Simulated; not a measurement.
# How long does r²SCAN take for CHGaSi?

CHGaSi has 4 atoms, and is taken here with a charge of −1 and with spin multiplicity 2. A run at the r²SCAN-D4/def2-SVPD level (90 basis functions) needed 12 s, on 1 thread of an Intel Xeon at 2.5 GHz (Skylake/Cascade Lake).

Neighbour distances: Ga–Si 2.69 Å, Ga–C 2.03 Å, Si–C 1.78 Å. No bond of normal length joins CGaSi and H, which come within 2.26 Å. Single points, run with an electronic-structure code. Settings: unrestricted. Each one ran with 1 thread of an Intel Xeon at 2.5 GHz (Skylake/Cascade Lake).
- r²SCAN-D4 (def2-SVPD, 90 functions; no search from other starts): 12 s; energy −2252.50774 hartree
- HF (STO-3G, 33 functions): 40 s; energy −2224.23462 hartree

No cost ratio is given, since the runs differ in settings. ⟨S²⟩ of the unrestricted determinant reaches 2.90, against 0.75 for a pure spin state. A busy host probably lengthened the run of HF/STO-3G.

The r²SCAN-D4/def2-SVPD run was launched with `dft run input.yaml --threads 1 --pin off --max-ram 2610MiB --events-out events.jsonl --progress --plain --runs-dir runs`.

Times are wall-clock times, each measured once on a host shared with other jobs, which makes it rough. The times of the program are those of a development build of December 2026. Unless noted, its times include a search for a lower state from other starts. Results belong to these settings; their convergence is not shown here.
